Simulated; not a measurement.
# How long does CCSD(T) take for CHClSi2?

CHClSi2 has 5 atoms, and is taken here as neutral and with spin multiplicity 1. A run at the CCSD(T)/def2-TZVPP level (171 basis functions) finished in 24 s, on 2 threads of an Arm Neoverse V1. Every run below took under a minute.

Neighbour distances: Si–Si 2.26 Å, C–Cl 1.70 Å, Si–C 1.74 to 1.84 Å, Si–H 1.49 Å. Single points, computed with an electronic-structure code. Settings: def2-TZVPP (171 functions). Hardware for each run: 2 threads of an Arm Neoverse V1.
- PBE-D4: 1.8 s; energy −1077.32317 hartree
- r²SCAN-D4: 4.3 s; energy −1077.73388 hartree
- B3LYP-D4: 2.4 s; energy −1077.90074 hartree
- PBE0-D4: 2.7 s; energy −1077.40476 hartree, HOMO–LUMO gap 4.50 eV
- ωB97M-V: 8.5 s; energy −1077.76748 hartree
- CCSD(T) (16 frozen orbitals): 24 s; energy −1076.36737 hartree, correlation energy −0.62264 hartree

At the same numerical settings on the same kind of machine, r²SCAN-D4 took about 2.4 times as long as PBE-D4, ωB97M-V about 4.7 times and CCSD(T) about 13 times.

The CCSD(T) run was launched with `dft run in.yaml --threads 2 --pin off --events-out ev --progress --plain --max-ram 4352MiB`.

Each time is the wall time of a single run on a host shared with other jobs, which makes it rough. The program was a development build of December 2026, and later builds may differ in speed. Unless noted, its times include a search for a lower state from other starts. The results hold for the settings shown, and need not be converged.
